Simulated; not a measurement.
# What PBE and CCSD(T) cost for B3P3H12

B3P3H12 has 18 atoms, and is taken here with a charge of +1 and with spin multiplicity 2. A run at the CCSD(T)/def2-SVP level (156 basis functions) took 36 s, on 4 threads of an AMD EPYC 9R45 (Zen 5), building on an earlier run. Every run below took under a minute.

Neighbour distances: B–P 1.95 Å, P–H 1.42 Å, B–H 1.21 to 1.22 Å. Single points, run with an electronic-structure code. Settings: unrestricted; no search from other starts. Hardware for each run: 4 threads of an AMD EPYC 9R45 (Zen 5).
- PBE-D4 (def2-TZVP, 276 functions; started from an earlier run): 5.5 s; energy −1104.98328 hartree
- PBE0-D4 (def2-TZVP, 276 functions): 24 s; energy −1105.09377 hartree
- ωB97X-V (def2-TZVP, 276 functions; started from an earlier run): 21 s; energy −1105.39280 hartree
- CCSD(T) (def2-SVP, 156 functions; 18 frozen orbitals; started from an earlier run): 36 s; energy −1103.35416 hartree, correlation energy −0.81189 hartree

No ratio to PBE-D4/def2-TZVP is drawn for PBE0-D4/def2-TZVP, ωB97X-V/def2-TZVP or CCSD(T)/def2-SVP, because of different settings or a start from an earlier run. The T1 diagnostic reaches 0.045, so coupled cluster is less dependable here than usual.

The CCSD(T)/def2-SVP run was launched with `dft run in.yaml --threads 4 --pin off --events-out ev --progress --plain --max-ram 4787MiB`.

Times are wall-clock times, each measured once on a shared host, where other jobs can slow it. The program was a development build of December 2026, and later builds may differ in speed. Results belong to these settings; their convergence is not shown here.
